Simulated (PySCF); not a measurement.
# The cost of calculations on C5H3F2N

C5H3F2N (SMILES C#CCC(F)(F)C#N) has 11 atoms, and is taken here as neutral and with spin multiplicity 1. An NMR calculation at the PBE0/pcSseg-1 level (151 basis functions) finished in 14 s in PySCF, on 1 thread of an Intel Xeon at 2.8 GHz. Every run below took under a minute.

Neighbour distances: C–F 1.34 Å, C–N 1.15 Å, C–C 1.21 to 1.53 Å, C–H 1.07 to 1.10 Å. NMR calculations, computed with PySCF 2.14.0 (with in-house routines). Settings: pcSseg-1 (151 functions); density fitting. Hardware for each run: 1 thread of an Intel Xeon at 2.8 GHz.
- BLYP: 22 s; mean C shielding 92.9 ppm, mean H shielding 28.74 ppm, HOMO–LUMO gap 5.60 eV
- PBE0: 14 s; mean C shielding 101.0 ppm, mean H shielding 28.61 ppm, HOMO–LUMO gap 7.98 eV

On like hardware and at like settings, PBE0 took about 0.62 times as long as BLYP. A ratio under one can come from fewer iterations or a quieter host.

Each time is the wall time of a single run on a shared host, where other jobs can slow it. The results hold for the settings shown, and need not be converged.
